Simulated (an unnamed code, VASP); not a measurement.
# How long does r²SCAN take for Zn3Pb?

The system is a crystal of composition Zn3Pb. A relaxation of cell and atoms at the r²SCAN level (8 atoms, 6×6×6 k mesh) finished in 51 min in VASP, with 4 MPI ranks on an Intel Xeon 6975P-C (Granite Rapids).

Starting cell: 8 atoms, space group P6_3/mmc, edges of 5.974, 5.974 and 4.795 Å, angles of 90°, 90° and 120°, 18.53 Å³ per atom. Relaxation of cell and atoms, run with the unnamed code. Settings: plane waves to 420 eV with PAW; a 3×3×4 k mesh; no spin polarisation; PBE. Result: relaxed volume 20.54 Å³/atom, no gap.

Starting cell: 8 atoms, space group P6_3/mmc, edges of 5.796, 5.796 and 4.609 Å, angles of 90°, 90° and 120°, 16.76 Å³ per atom. Relaxation of cell and atoms, computed with VASP 6.6.1. Settings: plane waves to 600 eV with PAW (Pb_d, Zn); a 6×6×6 k mesh; no spin polarisation. r²SCAN took 51 min with 4 MPI ranks on an Intel Xeon 6975P-C (Granite Rapids). Result: relaxed volume 19.83 Å³/atom, no gap.

The time of r²SCAN includes a first step with PBE, which took 35 s.

Each step of the r²SCAN run was launched with `mpirun -np 4 vasp_std > vasp.out`.

Each time is the wall time of a single run on a host shared with other jobs, which makes it rough. The unnamed code was a development build of December 2026. The results hold for the settings shown, and need not be converged.
